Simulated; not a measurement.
C5H10BF: results and run times by method

C5H10BF (SMILES FB1CCCCC1) has 17 atoms, and is taken here as neutral and with spin multiplicity 3, which need not be its ground state. A run at the PBE0/def2-SVPD level (223 basis functions) finished in 8.7 s, on 4 threads of an Arm Neoverse V1. Every run below took under ten seconds.

Neighbour distances: B–F 1.34 Å, C–C 1.54 to 1.55 Å, B–C 1.57 Å, C–H 1.10 to 1.11 Å. Single point, computed with an electronic-structure code. Settings: def2-SVPD (223 functions); unrestricted. PBE0 took 8.7 s on 4 threads of an Arm Neoverse V1. Result: energy −320.52806 hartree.

Another geometry was used too. Neighbour distances: B–F 1.32 Å, C–C 1.53 to 1.54 Å, B–C 1.58 Å, C–H 1.09 Å. Single point, run with an electronic-structure code. Settings: def2-SVP (148 functions); unrestricted; no search from other starts. r²SCAN-D4 took 4.5 s on 4 threads of an Arm Neoverse V1. Result: energy −320.70284 hartree.

The PBE0/def2-SVPD run was launched with:
    dft run input.yaml --threads 4 --pin off --max-ram 7830MiB --events-out events.jsonl --progress --plain --runs-dir runs

Each time is the wall time of a single run on a shared host, where other jobs can slow it. The program was a development build of December 2026, and later builds may differ in speed. Unless noted, its times include a search for a lower state from other starts. Results belong to these settings; their convergence is not shown here.
